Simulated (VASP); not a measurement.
What LDA and r²SCAN cost for YPtAl

The system is a periodic cell of composition YPtAl. A run at the r²SCAN level (24 atoms, 5×5×5 k mesh) needed 8.7 min in VASP, on one NVIDIA H100 GPU and 4 MPI ranks on an AMD EPYC 7R13 (Zen 3).

Cell: 24 atoms, space group Pnma, edges of 8.872, 10.355 and 8.213 Å, angles of 55.7°, 74.5° and 49.8°, 19.60 Å³ per atom. Single points with forces, stress and field gradients, run with VASP 6.6.1. Settings: a 5×5×5 k mesh; no spin polarisation.

Method  Basis                       Gap (eV)  Pressure (GPa)  Largest force (eV/Å)  Wall time  Hardware
LDA     PAW (Al, Pt, Y_sv), 400 eV  none      −5.3            0.115                 4.7 min    1 × NVIDIA H100 + 4 MPI ranks, AMD EPYC 7R13 (Zen 3)
PBEsol  PAW (Al, Pt, Y_sv), 400 eV  none      −2.6            0.090                 27 min     1 MPI rank, Intel Xeon (Emerald Rapids)
r²SCAN  PAW (Al, Pt, Y_sv), 440 eV  none      −0.1            0.025                 8.7 min    1 × NVIDIA H100 + 4 MPI ranks, AMD EPYC 7R13 (Zen 3)

No ratio to LDA is drawn for r²SCAN, since the runs differ in settings. The time of r²SCAN includes a first step with PBE, which took 3.9 min. A busy host probably lengthened the runs of LDA and r²SCAN.

Each step of the r²SCAN run was launched with:
    mpirun -np 4 vasp_std > vasp.out

Each time is the wall time of a single run on a host shared with other jobs, which makes it rough. Other jobs may have used the GPU too. Results belong to these settings; their convergence is not shown here.
